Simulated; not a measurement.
# The cost of calculations on CH7BOSi

CH7BOSi (SMILES B[SiH](C)O) has 11 atoms, and is taken here as neutral and with spin multiplicity 1. A run at the CCSD(T)/def2-SVP level (95 basis functions) finished in 23 s, on 2 threads of an AMD EPYC.

Neighbour distances include: Si–O 1.66 Å, Si–C 1.88 Å, B–Si 2.00 Å, Si–H 1.50 Å. Single points, computed with an electronic-structure code. Each run used 2 threads of an AMD EPYC.

| Method | Basis | Energy (hartree) | Correlation energy (hartree) | HOMO–LUMO gap (eV) | Dipole (D) | Wall time | Notes |
| --- | --- | --- | --- | --- | --- | --- | --- |
| BLYP-D4 | def2-TZVPP (233 functions) | −431.91779 | – | 3.45 | – | 12 s |  |
| revPBE-D4 | def2-TZVPP (233 functions) | −431.87548 | – | 3.46 | – | 13 s |  |
| B97M-V | def2-TZVPP (233 functions) | −431.88014 | – | 3.92 | – | 36 s |  |
| r²SCAN-D4 | def2-TZVPP (233 functions) | −431.85601 | – | 3.99 | 1.52 | 23 s | also forces |
| CAM-B3LYP-D4 | def2-TZVPP (233 functions) | −431.91113 | – | 8.15 | – | 24 s |  |
| HSE06-D4 | def2-TZVPP (233 functions) | −431.66046 | – | 4.86 | – | 21 s |  |
| PBE0-D4 | def2-TZVPP (233 functions) | −431.67587 | – | 5.64 | – | 16 s |  |
| B2PLYP | def2-TZVPP (233 functions) | −431.72693 | – | – | – | 32 s | 8 frozen orbitals |
| MP2 | def2-TZVPP (233 functions) | −431.15861 | −0.64213 | – | – | 17 s | 8 frozen orbitals |
| RPA@PBE | def2-TZVPP (233 functions) | −431.58065 | −1.11044 | – | – | 24 s | 8 frozen orbitals |
| CCSD(T) | def2-SVP (95 functions) | −430.81564 | −0.57794 | – | – | 23 s | 8 frozen orbitals |

At the same numerical settings on the same kind of machine, B2PLYP/def2-TZVPP took about 2.8 times as long as BLYP-D4/def2-TZVPP, MP2/def2-TZVPP about 1.5 times and RPA@PBE/def2-TZVPP about 2.0 times. No ratio to BLYP-D4/def2-TZVPP is drawn for some of the others, because of different settings or possibly different loads on the hosts.

The CCSD(T)/def2-SVP run was launched with `dft run in.yaml --threads 2 --pin off --events-out ev --progress --plain --max-ram 4352MiB`.

Each time is the wall time of a single run on a shared host, where other jobs can slow it. The times of the program are those of a development build of December 2026. Unless noted, its times include a search for a lower state from other starts. Results belong to these settings; their convergence is not shown here.
